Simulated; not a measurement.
# ZrNH2: results and run times by method

ZrNH2 has 4 atoms, and is taken here with a charge of +1 and with spin multiplicity 5, which need not be its ground state. A run at the CCSDT(Q)/def2-TZVPP level (115 basis functions) took 78 s, on one NVIDIA H100 GPU and 2 threads of an AMD EPYC 7R13 (Zen 3). Every run below took under five minutes.

Neighbour distances: Zr–N 2.52 Å, N–H 1.02 Å. Single points, run with an electronic-structure code. Settings: core potential.

| Method | Basis | Energy (hartree) | Correlation energy (hartree) | Wall time | Hardware | Notes |
| --- | --- | --- | --- | --- | --- | --- |
| LDA | def2-TZVPP (115 functions) | −102.00641 | – | 9.5 s | 1 × NVIDIA H100 + 2 threads, AMD EPYC 7R13 (Zen 3) | unrestricted |
| PBE | def2-TZVPP (115 functions) | −102.56113 | – | 7.0 s | 1 × NVIDIA H100 + 2 threads, AMD EPYC 7R13 (Zen 3) | unrestricted |
| r²SCAN | def2-TZVPP (115 functions) | −102.62427 | – | 40 s | 1 × NVIDIA H100 + 2 threads, AMD EPYC 7R13 (Zen 3) | unrestricted; also forces |
| HF | def2-TZVPP (115 functions) | −101.89366 | – | 21 s | 1 thread, AMD EPYC 7R13 (Zen 3) | unrestricted |
| B3LYP | def2-TZVPP (115 functions) | −102.64515 | – | 8.0 s | 1 × NVIDIA H100 + 2 threads, AMD EPYC 7R13 (Zen 3) | unrestricted |
| HSE06 | def2-SVP (55 functions) | −102.47102 | – | 93 s | 1 thread, Arm Neoverse V2 | unrestricted |
| PBE0 | def2-TZVPP (115 functions) | −102.55347 | – | 7.5 s | 1 × NVIDIA H100 + 2 threads, AMD EPYC 7R13 (Zen 3) | unrestricted; also forces |
| B2PLYP | def2-TZVPP (115 functions) | −102.42824 | – | 15 s | 1 × NVIDIA H100 + 2 threads, AMD EPYC 7R13 (Zen 3) | 5 frozen orbitals; unrestricted |
| RPA@PBE | def2-TZVPP (115 functions) | −102.28044 | −0.40725 | 14 s | 1 × NVIDIA H100 + 2 threads, AMD EPYC 7R13 (Zen 3) | 5 frozen orbitals; unrestricted |
| BCCD(T) | def2-SVP (55 functions) | −101.99490 | −0.18815 | 56 s | 1 thread, Arm Neoverse V2 | 5 frozen orbitals; restricted open-shell |
| CCSDT(Q) | def2-TZVPP (115 functions) | −102.12446 | −0.23080 | 78 s | 1 × NVIDIA H100 + 2 threads, AMD EPYC 7R13 (Zen 3) | 5 frozen orbitals; unrestricted |

No ratio to PBE/def2-TZVPP is drawn for the higher levels, because of different hardware or settings or searches for a lower state.

The CCSDT(Q)/def2-TZVPP run was launched with `dft run in.yaml --threads 2 --pin off --events-out ev --progress --plain --max-ram 15360MiB --backend cuda --devices 0, --max-vram 18GiB`.

Times are wall-clock times, each measured once on a shared host, where other jobs can slow it. Other jobs may have used the GPU too. The program was a development build of December 2026, and later builds may differ in speed. Unless noted, its times include a search for a lower state from other starts. Results belong to these settings; their convergence is not shown here.
